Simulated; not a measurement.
# What PBE and PBE0 cost for Ga3Cl6

Ga3Cl6 has 9 atoms, and is taken here as neutral and with spin multiplicity 2. A run at the PBE0-D4/def2-TZVP level (366 basis functions) took 67 s, on 4 threads of an Intel Xeon 6975P-C (Granite Rapids). Every run below took under five minutes.

Neighbour distances: Ga–Ga 2.46 Å, Ga–Cl 2.10 to 2.42 Å. Single points, run with an electronic-structure code. Settings: def2-TZVP (366 functions); unrestricted; no search from other starts. Hardware for each run: 4 threads of an Intel Xeon 6975P-C (Granite Rapids).

| Method | Energy (hartree) | Wall time | Notes |
| --- | --- | --- | --- |
| PBE-D4 | −8534.20544 | 25 s | started from an earlier run |
| PBE0-D4 | −8534.53562 | 67 s |  |

No cost ratio is given, since the runs differ in settings.

The PBE0-D4 run was launched with `dft run in.yaml --threads 4 --pin off --events-out ev --progress --plain --max-ram 6963MiB`.

Each time is the wall time of a single run on a shared host, where other jobs can slow it. The times of the program are those of a development build of December 2026. The results hold for the settings shown, and need not be converged.
